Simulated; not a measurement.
# Timings for RuB2: PBEsol and r²SCAN

The system is a crystal of composition RuB2. A relaxation of cell and atoms at the r²SCAN level (6 atoms, 6×6×6 k mesh) needed 1.7 min, on 1 thread of a virtual AMD Turin (Zen 5). Every run below took under five minutes.

Starting cell: 6 atoms, space group Fddd, edges of 5.161, 4.334 and 4.030 Å, angles of 76.1°, 54.6° and 49.3°, 9.05 Å³ per atom. Relaxation of cell and atoms, run with an electronic-structure code. Settings: plane waves to 500 eV with PAW; a 6×6×6 k mesh; no spin polarisation. r²SCAN took 1.7 min on 1 thread of a virtual AMD Turin (Zen 5). Result: relaxed volume 8.92 Å³/atom, no gap.

Starting cell: 6 atoms, space group Fddd, edges of 5.188, 3.871 and 4.449 Å, angles of 76.8°, 46.6° and 56.6°, 8.75 Å³ per atom. Relaxation of cell and atoms, run with an electronic-structure code. Settings: plane waves to 420 eV with PAW; a 12×12×12 k mesh; no spin polarisation. PBEsol took 85 s on 1 thread of a virtual AMD Turin (Zen 5). Result: relaxed volume 8.76 Å³/atom, no gap.

The r²SCAN run was launched with `dft run input.yaml --threads 1 --pin off --max-ram 2560MiB --backend cpu --events-out ev --progress --plain --runs-dir out`.

Each time is the wall time of a single run on a shared host, where other jobs can slow it. The times of the program are those of a development build of December 2026. The results hold for the settings shown, and need not be converged.
